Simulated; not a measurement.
How long does CCSD(T) take for C3H6IN?

C3H6IN (SMILES CC(=N)CI) has 11 atoms, and is taken here as neutral and with spin multiplicity 1. A run at the CCSD(T)/def2-TZVPP level (258 basis functions) needed 5.6 min, on 4 threads of an Arm Neoverse V1. Every run below took under ten minutes.

Neighbour distances include: C–I 2.15 Å, C–N 1.27 Å, C–C 1.49 to 1.50 Å, N–H 1.02 Å. Single points, computed with an electronic-structure code. Settings: core potential. Each run used 4 threads of an Arm Neoverse V1.

Method     Basis                       Energy (hartree)  Correlation energy (hartree)  HOMO–LUMO gap (eV)  Dipole (D)  Wall time  Notes
PBE-D4     def2-TZVPP (258 functions)  −470.21799        –                             3.81                2.40        2.9 s      also forces
r²SCAN-D4  def2-TZVPP (258 functions)  −470.46112        –                             4.26                2.51        6.0 s      also forces
PBE0-D4    def2-TZVPP (258 functions)  −470.25927        –                             5.97                –           3.4 s
ωB97M-V    def2-TZVPP (258 functions)  −470.34876        –                             10.18               2.47        14 s       also forces
ωB97X-V    def2-TZVPP (258 functions)  −470.38338        –                             10.42               –           9.0 s
B2PLYP     def2-TZVPP (258 functions)  −470.12707        –                             –                   –           7.5 s      8 frozen orbitals
MP2        def2-QZVPP (490 functions)  −469.69533        −1.42515                      –                   –           29 s       8 frozen orbitals
CCSD(T)    def2-TZVPP (258 functions)  −469.51324        −1.25224                      –                   –           5.6 min    8 frozen orbitals

With matching settings and hardware, r²SCAN-D4/def2-TZVPP took about 2.1 times as long as PBE-D4/def2-TZVPP, and ωB97M-V/def2-TZVPP about 4.7 times. No ratio to PBE-D4/def2-TZVPP is drawn for the other higher levels, since the runs differ in settings.

The CCSD(T)/def2-TZVPP run was launched with:
    dft run in.yaml --threads 4 --pin off --events-out ev --progress --plain --max-ram 10444MiB

Times are wall-clock times, each measured once on a shared host, where other jobs can slow it. The times of the program are those of a development build of December 2026. Unless noted, its times include a search for a lower state from other starts. Results belong to these settings; their convergence is not shown here.
